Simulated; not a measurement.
# How long does r²SCAN take for BSi2F2?

BSi2F2 (SMILES F[Si](F)B=[Si]) has 5 atoms, and is taken here as neutral and with spin multiplicity 2. A run at the r²SCAN-D4/def2-SVP level (78 basis functions) finished in 13 s, on 1 thread of an AMD EPYC (Zen 3).

Neighbour distances: Si–F 1.62 to 1.63 Å, B–Si 1.81 to 1.85 Å. Single points, computed with an electronic-structure code. Settings: unrestricted. Hardware for each run: 1 thread of an AMD EPYC (Zen 3).

| Method | Basis | Energy (hartree) | Wall time | Notes |
| --- | --- | --- | --- | --- |
| r²SCAN-D4 | def2-SVP (78 functions) | −802.97159 | 13 s | no search from other starts |
| HF | STO-3G (33 functions) | −791.47577 | 12 s |  |

No cost ratio is given, since the runs differ in settings. ⟨S²⟩ of the unrestricted determinant reaches 1.40, against 0.75 for a pure spin state.

The r²SCAN-D4/def2-SVP run was launched with `dft run input.yaml --threads 1 --pin off --max-ram 2610MiB --events-out events.jsonl --progress --plain --runs-dir runs`.

Each time is the wall time of a single run on a shared host, where other jobs can slow it. The program was a development build of December 2026, and later builds may differ in speed. Unless noted, its times include a search for a lower state from other starts. The results hold for the settings shown, and need not be converged.
